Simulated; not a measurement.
# C3H6BIn: results and run times by method

C3H6BIn has 11 atoms, and is taken here with a charge of +1 and with spin multiplicity 2. A run at the ωB97M-V/def2-mTZVPP level (142 basis functions) took 11 s, on 4 threads of an Arm Neoverse V2.

Neighbour distances include: In–B 2.26 Å, C–C 1.29 to 1.63 Å, B–C 1.47 to 1.95 Å, In–H 1.73 to 1.74 Å. Single points with forces, computed with an electronic-structure code. Settings: unrestricted. Hardware for each run: 4 threads of an Arm Neoverse V2.

| Method | Basis | Energy (hartree) | Wall time | Notes |
| --- | --- | --- | --- | --- |
| BHLYP | x2c-TZVPPall (268 functions) | −6023.25483 | 19 s |  |
| ωB97M-V | def2-mTZVPP (142 functions) | −332.37029 | 11 s | core potential |

No cost ratio is given, since the runs differ in settings.

The ωB97M-V/def2-mTZVPP run was launched with `dft run in.yaml --threads 4 --pin off --events-out ev --progress --plain --max-ram 10444MiB`.

Times are wall-clock times, each measured once on a shared host, where other jobs can slow it. The program was a development build of December 2026, and later builds may differ in speed. Unless noted, its times include a search for a lower state from other starts. Results belong to these settings; their convergence is not shown here.
